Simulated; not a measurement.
# C3H5ClGe at 11 levels of theory: results, times and hardware

C3H5ClGe (SMILES CC#[C][GeH2][Cl]) has 10 atoms, and is taken here as neutral and with spin multiplicity 1. A run at the CCSD(T)/def2-TZVPP level (253 basis functions) needed 4.3 min, on 4 threads of an Arm Neoverse V1.

Neighbour distances include: Ge–Cl 2.16 Å, Ge–C 1.88 Å, C–C 1.21 to 1.45 Å, Ge–H 1.53 Å. Single points, run with an electronic-structure code. Each run used 4 threads of an Arm Neoverse V1.

| Method | Basis | Energy (hartree) | Correlation energy (hartree) | HOMO–LUMO gap (eV) | Dipole (D) | Wall time | Notes |
| --- | --- | --- | --- | --- | --- | --- | --- |
| LDA | def2-TZVPP (253 functions) | −2648.81848 | – | 5.16 | – | 1.4 s |  |
| revPBE-D4 | def2-TZVPP (253 functions) | −2654.31535 | – | 5.34 | – | 2.4 s |  |
| B97M-V | def2-TZVPP (253 functions) | −2654.07319 | – | 5.83 | – | 12 s |  |
| r²SCAN-D4 | def2-TZVPP (253 functions) | −2654.46214 | – | 5.77 | 2.99 | 6.0 s | also forces |
| BHLYP-D4 | def2-TZVPP (253 functions) | −2654.49032 | – | 9.43 | – | 4.2 s |  |
| HSE06-D4 | def2-TZVPP (253 functions) | −2654.00406 | – | 6.61 | – | 4.0 s |  |
| PBE0-D4 | def2-TZVPP (253 functions) | −2654.01863 | – | 7.39 | – | 3.9 s |  |
| B2PLYP | def2-TZVPP (253 functions) | −2653.97054 | – | – | – | 7.0 s | 17 frozen orbitals |
| MP2 | def2-QZVPP (480 functions) | −2652.72135 | −1.22581 | – | – | 29 s | 17 frozen orbitals |
| RPA@PBE | def2-TZVPP (253 functions) | −2652.84512 | −1.47660 | – | – | 6.0 s | 17 frozen orbitals |
| CCSD(T) | def2-TZVPP (253 functions) | −2652.43014 | −0.99401 | – | – | 4.3 min | 17 frozen orbitals |

On like hardware and at like settings, B2PLYP/def2-TZVPP took about 4.8 times as long as LDA/def2-TZVPP, RPA@PBE/def2-TZVPP about 4.1 times and CCSD(T)/def2-TZVPP about 180 times. No ratio to LDA/def2-TZVPP is drawn for r²SCAN-D4/def2-TZVPP or MP2/def2-QZVPP, since the runs differ in settings.

The CCSD(T)/def2-TZVPP run was launched with `dft run in.yaml --threads 4 --pin off --events-out ev --progress --plain --max-ram 10444MiB`.

Times are wall-clock times, each measured once on a host shared with other jobs, which makes it rough. The times of the program are those of a development build of December 2026. Unless noted, its times include a search for a lower state from other starts. Results belong to these settings; their convergence is not shown here.
